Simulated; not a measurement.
# How long does r²SCAN take for CBrSi2?

CBrSi2 has 4 atoms, and is taken here with a charge of −1 and with spin multiplicity 1. A run at the r²SCAN-D4/def2-SVPD level (109 basis functions) finished in 4.8 s, on 1 thread of an Arm Neoverse V2. Every run below took under ten seconds.

Neighbour distances: Si–Br 2.83 Å, Si–Si 2.20 Å, Si–C 1.71 Å. Single points, run with an electronic-structure code. Hardware for each run: 1 thread of an Arm Neoverse V2.
- r²SCAN-D4 (def2-SVPD, 109 functions; no search from other starts): 4.8 s; energy −3190.53233 hartree, HOMO–LUMO gap 1.11 eV
- HF (STO-3G, 41 functions): 0.66 s; energy −3152.83329 hartree

No ratio is drawn from the two times, since the runs differ in settings.

The r²SCAN-D4/def2-SVPD run was launched with `dft run input.yaml --threads 1 --pin off --max-ram 2610MiB --events-out events.jsonl --progress --plain --runs-dir runs`.

Times are wall-clock times, each measured once on a host shared with other jobs, which makes it rough. The program was a development build of December 2026, and later builds may differ in speed. Unless noted, its times include a search for a lower state from other starts. Results belong to these settings; their convergence is not shown here.
